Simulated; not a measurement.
# What PBE and B3LYP cost for C4H16N2Si2

C4H16N2Si2 has 24 atoms, and is taken here as neutral and with spin multiplicity 1. A geometry optimisation at the B3LYP/STO-3G level (64 basis functions) took 3.2 min, on 1 thread of an Intel Xeon Platinum 8488C (Sapphire Rapids). Every run below took under five minutes.

Neighbour distances at the start include: Si–Si 2.22 Å, Si–N 1.82 Å, C–N 1.47 Å, Si–H 1.46 Å. Geometry optimisation, computed with an electronic-structure code. Settings: STO-3G (64 functions). B3LYP took 3.2 min on 1 thread of an Intel Xeon Platinum 8488C (Sapphire Rapids). Result: energy −840.54346 hartree, dipole 0.76 D.

Neighbour distances at the start include: Si–Si 2.22 Å, Si–N 1.82 Å, C–N 1.47 Å, Si–H 1.46 Å. Geometry optimisation, run with an electronic-structure code. Settings: STO-3G (64 functions). PBE took 2.4 min on 1 thread of an Arm Neoverse V2. Result: energy −839.84168 hartree, dipole 0.90 D.

The B3LYP run was launched with `dft run input.yaml --threads 1 --pin off --max-ram 2048MiB --backend cpu --events-out ev --progress --plain --runs-dir out`.

Each time is the wall time of a single run on a shared host, where other jobs can slow it. The times of the program are those of a development build of December 2026. Unless noted, its times include a search for a lower state from other starts. The results hold for the settings shown, and need not be converged.
